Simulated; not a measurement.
# What PBE and PBE0 cost for Ge3H6

Ge3H6 has 9 atoms, and is taken here with a charge of +1 and with spin multiplicity 2. A run at the PBE0-D4/def2-TZVP level (180 basis functions) took 11 s, on 4 threads of an Arm Neoverse V1, building on an earlier run.

Neighbour distances: Ge–Ge 2.46 Å, Ge–H 1.55 Å. Single points, computed with an electronic-structure code. Settings: def2-TZVP (180 functions); unrestricted; no search from other starts; started from an earlier run. Hardware for each run: 4 threads of an Arm Neoverse V1.

| Method | Energy (hartree) | Wall time |
| --- | --- | --- |
| PBE-D4 | −6233.33555 | 10 s |
| r²SCAN-D4 | −6234.25543 | 24 s |
| PBE0-D4 | −6233.49918 | 11 s |

No ratio to PBE-D4 is drawn for r²SCAN-D4 or PBE0-D4, because of a start from an earlier run.

The PBE0-D4 run was launched with `dft run in.yaml --threads 4 --pin off --events-out ev --progress --plain --max-ram 3916MiB`.

Times are wall-clock times, each measured once on a shared host, where other jobs can slow it. The times of the program are those of a development build of December 2026. The results hold for the settings shown, and need not be converged.
